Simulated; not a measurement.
# Ga11AlAs12 at 2 levels of theory: results, times and hardware

The system is an interface cell of composition Ga11AlAs12. A run at the HSE06 level (24 atoms, 4×4×1 k mesh) finished in 21 s, on one NVIDIA GB200 GPU and 8 threads of an Arm Neoverse V2. Every run below took under a minute.

Cell: 24 atoms, edges of 4.012, 4.012 and 33.840 Å, angles of 90°. Single point with forces, populations and analysis of states, computed with an electronic-structure code. Settings: plane waves to 420 eV with PAW; a 4×4×1 k mesh; no spin polarisation. HSE06 took 21 s on one NVIDIA GB200 GPU and 8 threads of an Arm Neoverse V2. Result: gap 1.45 eV, largest force 0.065 eV/Å.

Another structure of this composition, at the start: 24 atoms, edges of 4.012, 4.012 and 33.909 Å, angles of 90°. Relaxation of the atoms and part of the cell, computed with an electronic-structure code. Further output: populations. Settings: plane waves to 420 eV with PAW; a 6×6×1 k mesh; no spin polarisation. PBEsol took 4.6 s on one NVIDIA GB200 GPU and 8 threads of an Arm Neoverse V2. Result: gap 0.50 eV.

The HSE06 run was launched with `dft run in.yaml --threads 8 --pin off --max-ram 118750MiB --runs-dir r --events-out ev --progress --plain --backend cuda --devices 0, --max-vram 170GiB`.

Each time is the wall time of a single run on a shared host, where other jobs can slow it. Other jobs may have used the GPU too. The times of the program are those of a development build of December 2026. Gaps lie between the cell's highest filled and lowest empty level on the k mesh. Results belong to these settings; their convergence is not shown here.
